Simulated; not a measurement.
# Timings for C2H10AlNSi: HF and r²SCAN

C2H10AlNSi (SMILES [CH3][AlH][CH](N)[SiH3]) has 15 atoms, and is taken here as neutral and with spin multiplicity 1. A run at the r²SCAN-D4/def2-SVP level (128 basis functions) needed 5.7 s, on 2 threads of an AMD EPYC (Zen 3).

Neighbour distances include: Si–C 1.91 Å, Al–C 1.99 to 2.02 Å, C–N 1.49 Å, Si–H 1.46 to 1.47 Å. Single points, computed with an electronic-structure code. Each run used 2 threads of an AMD EPYC (Zen 3).

| Method | Basis | Energy (hartree) | HOMO–LUMO gap (eV) | Wall time | Notes |
| --- | --- | --- | --- | --- | --- |
| r²SCAN-D4 | def2-SVP (128 functions) | −668.46598 | 3.11 | 5.7 s | no search from other starts |
| HF | STO-3G (43 functions) | −658.99027 | – | 0.59 s |  |

No ratio is drawn from the two times, since the runs differ in settings.

The r²SCAN-D4/def2-SVP run was launched with `dft run input.yaml --threads 2 --pin off --max-ram 5220MiB --events-out events.jsonl --progress --plain --runs-dir runs`.

Times are wall-clock times, each measured once on a shared host, where other jobs can slow it. The program was a development build of December 2026, and later builds may differ in speed. Unless noted, its times include a search for a lower state from other starts. Results belong to these settings; their convergence is not shown here.
